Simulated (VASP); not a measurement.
# How long does r²SCAN take for Br2Cl3?

The system is a crystal of composition Br2Cl3. A run at the r²SCAN level (5 atoms, 6×6×6 k mesh) needed 6.8 min in VASP, with 1 MPI rank on an Intel Xeon. Every run below took under ten minutes.

Cell: 5 atoms, space group R-3m, edges of 6.054 Å, angles of 90.9°, 44.36 Å³ per atom. Single points with forces and stress, computed with VASP 6.6.1. Settings: no spin polarisation.
- LDA (plane waves to 500 eV with PAW (Br, Cl); 4×4×4 mesh): 49 s with 1 MPI rank on an AMD EPYC (Zen 5); no gap, pressure −1.3 GPa, largest force 0.139 eV/Å
- PBEsol (plane waves to 500 eV with PAW (Br, Cl); 6×6×6 mesh; also fields on a grid): 2.1 min with 1 MPI rank on an Intel Xeon; no gap, pressure −0.5 GPa, largest force 0.058 eV/Å
- r²SCAN (plane waves to 550 eV with PAW (Br, Cl); 6×6×6 mesh): 6.8 min with 1 MPI rank on an Intel Xeon; no gap, pressure 0.0 GPa, largest force 0.013 eV/Å

No ratio to LDA is drawn for r²SCAN, since the runs differ in hardware and settings. The time of r²SCAN includes a first step with PBE, which took 1.9 min.

Each step of the r²SCAN run was launched with `mpirun -np 1 vasp_std > vasp.out`.

Times are wall-clock times, each measured once on a shared host, where other jobs can slow it. Results belong to these settings; their convergence is not shown here.
